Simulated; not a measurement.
AlH5S: results and run times by method

AlH5S has 7 atoms, and is taken here with a charge of +1 and with spin multiplicity 2. A run at the CCSD(T)/def2-TZVPP level (154 basis functions) needed 22 s, on 4 threads of an Arm Neoverse V1. Every run below took under a minute.

Neighbour distances: Al–S 2.53 Å, S–H 1.34 Å, Al–H 1.60 Å. Single points, run with an electronic-structure code. Settings: unrestricted. Each one ran with 4 threads of an Arm Neoverse V1.

Method     Basis                       Energy (hartree)  Correlation energy (hartree)  Wall time  Notes
PBE-D4     def2-TZVPP (154 functions)  −642.94436        –                             4.9 s
r²SCAN-D4  def2-TZVPP (154 functions)  −643.20125        –                             12 s
B3LYP-D4   def2-TZVPP (154 functions)  −643.30952        –                             7.0 s
PBE0-D4    def2-TZVPP (154 functions)  −642.99608        –                             9.0 s
ωB97M-V    def2-TZVPP (154 functions)  −643.18625        –                             29 s
B2PLYP     def2-TZVPP (154 functions)  −642.99733        –                             9.0 s      10 frozen orbitals
MP2        def2-QZVPP (290 functions)  −642.31405        −0.28831                      21 s       10 frozen orbitals
CCSD(T)    def2-TZVPP (154 functions)  −642.32972        −0.32354                      22 s       10 frozen orbitals

No ratio to PBE-D4/def2-TZVPP is drawn for the higher levels, because of different settings or searches for a lower state.

The CCSD(T)/def2-TZVPP run was launched with:
    dft run in.yaml --threads 4 --pin off --events-out ev --progress --plain --max-ram 10444MiB

Each time is the wall time of a single run on a shared host, where other jobs can slow it. The program was a development build of December 2026, and later builds may differ in speed. Unless noted, its times include a search for a lower state from other starts. Results belong to these settings; their convergence is not shown here.
